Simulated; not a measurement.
# What r²SCAN and CCSD(T) cost for C3H7FN2Si2

C3H7FN2Si2 (SMILES N#CC1(F)C[SiH2]N[SiH2]1) has 15 atoms, and is taken here as neutral and with spin multiplicity 1. A run at the CCSD(T)/def2-SVP level (155 basis functions) needed 41 s, on 4 threads of an Arm Neoverse V1.

Neighbour distances include: Si–N 1.75 to 1.76 Å, Si–C 1.91 to 1.95 Å, C–F 1.42 Å, C–N 1.17 Å. Single points, computed with an electronic-structure code. Each run used 4 threads of an Arm Neoverse V1.

| Method | Basis | Energy (hartree) | Correlation energy (hartree) | Wall time | Notes |
| --- | --- | --- | --- | --- | --- |
| MP2 | def2-TZVPP (368 functions) | −905.43520 | −1.36403 | 13 s | 16 frozen orbitals |
| CCSD(T) | def2-SVP (155 functions) | −904.66689 | −1.19036 | 41 s | 16 frozen orbitals |

No ratio is drawn from the two times, since the runs differ in settings.

Another geometry was used too. Neighbour distances include: Si–N 1.73 to 1.74 Å, Si–C 1.90 to 1.94 Å, C–F 1.40 Å, C–N 1.15 Å. Single point, run with an electronic-structure code. Settings: def2-SVP (155 functions); no search from other starts. r²SCAN-D4 took 2.5 s on 4 threads of an Arm Neoverse V1. Result: energy −906.22719 hartree.

The CCSD(T)/def2-SVP run was launched with `dft run input.yaml --threads 4 --pin off --max-ram 7830MiB --events-out events.jsonl --progress --plain --runs-dir runs`.

Each time is the wall time of a single run on a host shared with other jobs, which makes it rough. The times of the program are those of a development build of December 2026. Unless noted, its times include a search for a lower state from other starts. Results belong to these settings; their convergence is not shown here.
